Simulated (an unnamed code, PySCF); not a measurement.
# The cost of calculations on C8H7F

C8H7F (SMILES C=Cc1ccc(F)cc1) has 16 atoms, and is taken here as neutral and with spin multiplicity 1.

Neighbour distances: C–F 1.34 Å, C–C 1.33 to 1.46 Å, C–H 1.08 to 1.09 Å. NMR calculations, computed with PySCF 2.14.0 (with in-house routines). Settings: pcSseg-2 (422 functions); density fitting. Each run used 2 threads of an Intel Xeon at 2.5 GHz.

| Method | Mean C shielding (ppm) | Mean H shielding (ppm) | HOMO–LUMO gap (eV) | Wall time | Notes |
| --- | --- | --- | --- | --- | --- |
| KT3 | 55.6 | 24.95 | 3.71 | 3.5 min |  |
| B97-2 | 49.3 | 24.73 | 5.20 | 2.9 min |  |
| PBE0 | 47.1 | 24.55 | 5.46 | 3.3 min | also field gradients |
| ωB97X-D | 45.7 | 24.63 | 8.86 | 3.7 min |  |

With matching settings and hardware, ωB97X-D took about 1.1 times as long as KT3. No ratio to KT3 is drawn for PBE0, since the runs differ in settings.

Another geometry was used too. Neighbour distances: C–F 1.34 Å, C–C 1.34 to 1.47 Å, C–H 1.09 to 1.10 Å. Single points, run with the unnamed code. Hardware for each run: 2 threads of an Intel Xeon 6975P-C (Granite Rapids).

| Method | Basis | Energy (hartree) | Correlation energy (hartree) | Notes |
| --- | --- | --- | --- | --- |
| MP2 | def2-TZVPP (377 functions) | −408.09394 | −1.50514 | 9 frozen orbitals |
| CCSD(T) | def2-SVP (161 functions) | −407.45538 | −1.32526 | 9 frozen orbitals |

Another geometry was used too. Neighbour distances: C–F 1.35 Å, C–C 1.33 to 1.46 Å, C–H 1.08 Å. Single point, computed with the unnamed code. Settings: def2-SVP (161 functions); no search from other starts. r²SCAN-D4 result: energy −408.35782 hartree, HOMO–LUMO gap 4.00 eV.

The MP2/def2-TZVPP run was launched with `dft run input.yaml --threads 2 --pin off --max-ram 5220MiB --events-out events.jsonl --progress --plain --runs-dir runs`.

Times are wall-clock times, each measured once on a host shared with other jobs, which makes it rough. The results hold for the settings shown, and need not be converged.
